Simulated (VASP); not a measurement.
# The cost of calculations on AsP

The system is a crystal of composition AsP. A run at the r²SCAN level (2 atoms, 11×11×11 k mesh) needed 6.0 min in VASP, with 1 MPI rank on an AMD EPYC 7R43 (Zen 3). Every run below took under ten minutes.

Cell: 2 atoms, space group R-3m, edges of 3.720, 3.720 and 3.969 Å, angles of 117.9°, 117.9° and 60°, 20.00 Å³ per atom. Single point with forces and stress, run with VASP 6.6.1. Settings: plane waves to 500 eV with PAW (As, P); an 11×11×11 k mesh; no spin polarisation. PBE took 71 s with 1 MPI rank on an Intel Xeon Platinum 8481C (Sapphire Rapids). Result: no gap, pressure −8.4 GPa.

Another cell: 2 atoms, space group R-3m, edges of 3.757, 3.757 and 4.009 Å, angles of 117.9°, 117.9° and 60°, 20.60 Å³ per atom. Single point with forces, stress and fields on a grid, run with VASP 6.6.1. Settings: plane waves to 520 eV with PAW (As, P); an 11×11×11 k mesh; no spin polarisation. r²SCAN took 6.0 min with 1 MPI rank on an AMD EPYC 7R43 (Zen 3). Result: no gap, pressure −11.5 GPa.

The time of r²SCAN includes a first step with PBE, which took 57 s.

Each step of the r²SCAN run was launched with `mpirun -np 1 vasp_std > vasp.out`.

Times are wall-clock times, each measured once on a shared host, where other jobs can slow it. The results hold for the settings shown, and need not be converged.
